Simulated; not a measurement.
How long does BCCD(T) take for C3H8Ge?

C3H8Ge has 12 atoms, and is taken here as neutral and with spin multiplicity 3, which need not be its ground state. A run at the BCCD(T)/def2-mTZVPP level (133 basis functions) finished in 42 s, on 4 threads of an Intel Xeon Platinum 8488C (Sapphire Rapids). Every run below took under a minute.

Neighbour distances: Ge–C 1.98 Å, C–C 1.34 to 1.49 Å, Ge–H 1.54 Å, C–H 1.09 to 1.10 Å. Single points, computed with an electronic-structure code. Settings: def2-TZVP (189 functions); unrestricted; no search from other starts. Each run used 4 threads of an Intel Xeon at 2.5 GHz.

Method     Energy (hartree)  Wall time  Notes
PBE-D4     −2195.50855       17 s       started from an earlier run
r²SCAN-D4  −2195.91483       23 s       started from an earlier run
PBE0-D4    −2195.58803       21 s

No ratio to PBE-D4 is drawn for r²SCAN-D4 or PBE0-D4, because of different settings or a start from an earlier run.

Another geometry was used too. Neighbour distances: Ge–C 1.97 Å, C–C 1.33 to 1.48 Å, Ge–H 1.54 Å, C–H 1.08 to 1.09 Å. Single point, run with an electronic-structure code. Settings: def2-mTZVPP (133 functions); restricted open-shell. BCCD(T) (12 frozen orbitals) took 42 s on 4 threads of an Intel Xeon Platinum 8488C (Sapphire Rapids). Result: energy −2194.19124 hartree, correlation energy −0.69653 hartree.

The BCCD(T)/def2-mTZVPP run was launched with:
    dft run in.yaml --threads 4 --pin off --events-out ev --progress --plain --max-ram 10444MiB

Each time is the wall time of a single run on a host shared with other jobs, which makes it rough. The times of the program are those of a development build of December 2026. Unless noted, its times include a search for a lower state from other starts. Results belong to these settings; their convergence is not shown here.
